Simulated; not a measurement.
# How long does CCSD(T) take for C7H5FS?

C7H5FS (SMILES C#CC1=C(F)CCC1=S) has 14 atoms, and is taken here as neutral and with spin multiplicity 1. A run at the CCSD(T)/def2-SVP level (155 basis functions) took 38 s, on 4 threads of an Arm Neoverse V2. Every run below took under a minute.

Neighbour distances: C–S 1.64 Å, C–F 1.32 Å, C–C 1.22 to 1.54 Å, C–H 1.08 to 1.11 Å. Single points, run with an electronic-structure code. Hardware for each run: 4 threads of an Arm Neoverse V2.

| Method | Basis | Energy (hartree) | Correlation energy (hartree) | Wall time | Notes |
| --- | --- | --- | --- | --- | --- |
| MP2 | def2-TZVPP (360 functions) | −766.51520 | −1.50875 | 11 s | 13 frozen orbitals |
| CCSD(T) | def2-SVP (155 functions) | −765.76839 | −1.32008 | 38 s | 13 frozen orbitals |

No ratio is drawn from the two times, since the runs differ in settings.

Another geometry was used too. Neighbour distances: C–S 1.63 Å, C–F 1.33 Å, C–C 1.20 to 1.53 Å, C–H 1.05 to 1.09 Å. Single point, run with an electronic-structure code. Settings: def2-SVP (155 functions); no search from other starts. r²SCAN-D4 took 1.9 s on 4 threads of an Arm Neoverse V2. Result: energy −767.06848 hartree.

The CCSD(T)/def2-SVP run was launched with `dft run input.yaml --threads 4 --pin off --max-ram 7830MiB --events-out events.jsonl --progress --plain --runs-dir runs`.

Times are wall-clock times, each measured once on a host shared with other jobs, which makes it rough. The times of the program are those of a development build of December 2026. Unless noted, its times include a search for a lower state from other starts. Results belong to these settings; their convergence is not shown here.
